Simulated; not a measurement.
The cost of calculations on Al48N48F

The system is a supercell of composition Al48N48F. A run at the HSE06 level (97 atoms, 1×1×1 shifted k mesh) finished in 5.8 min, on 8 threads of an Intel Xeon Platinum 8375C (Ice Lake).

Cell: 97 atoms, edges of 10.842, 10.842 and 10.035 Å, angles of 90°, 90° and 120°, 10.53 Å³ per atom. Single points with forces, run with an electronic-structure code. Settings: a 1×1×1 shifted k mesh; spin-polarised; total moment held. Each run used 8 threads of an Intel Xeon Platinum 8375C (Ice Lake).

Method  Basis                         Gap (eV)  Largest force (eV/Å)  Net moment (μB)  Wall time
r²SCAN  PAW (an earlier set), 500 eV  0.16      0.217                 1.00             35 s
HSE06   PAW (an earlier set), 420 eV  0.47      0.209                 1.00             5.8 min

No cost ratio is given, since the runs differ in settings. At one k point in this cell, the results of HSE06 may be off.

The HSE06 run was launched with:
    dft run input.yaml --threads 8 --pin off --max-ram 19783MiB --backend cpu --events-out ev --progress --plain --runs-dir out

Times are wall-clock times, each measured once on a shared host, where other jobs can slow it. The times of the program are those of a development build of December 2026. With spin, its times can include a search for a lower state. Gaps lie between the cell's highest filled and lowest empty level on the k mesh. The results hold for the settings shown, and need not be converged.
